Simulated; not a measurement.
# CsSn4: results and run times by method

The system is a crystal of composition CsSn4. A run at the r²SCAN level (5 atoms, 8×8×8 k mesh) needed 79 s, on 1 thread of an Arm Neoverse V2. Every run below took under five minutes.

Cell: 5 atoms, space group I4/m, edges of 7.038 Å, angles of 94.9°, 94.9° and 146.2°, 37.13 Å³ per atom. Single points with forces and stress, computed with an electronic-structure code. Settings: an 8×8×8 k mesh; no spin polarisation. Each one ran with 1 thread of an Arm Neoverse V2.
- PBE (plane waves to 420 eV with PAW; also bands on a path, DOS, Bader charges and populations): 2.3 min; no gap, pressure 0.0 GPa, largest force 0.001 eV/Å
- r²SCAN (plane waves to 500 eV with PAW): 79 s; no gap, pressure −0.8 GPa, largest force 0.270 eV/Å

No ratio is drawn from the two times, since the runs differ in settings.

The r²SCAN run was launched with `dft run input.yaml --threads 1 --pin off --max-ram 2560MiB --backend cpu --events-out ev --progress --plain --runs-dir out`.

Each time is the wall time of a single run on a shared host, where other jobs can slow it. The times of the program are those of a development build of December 2026. The results hold for the settings shown, and need not be converged.
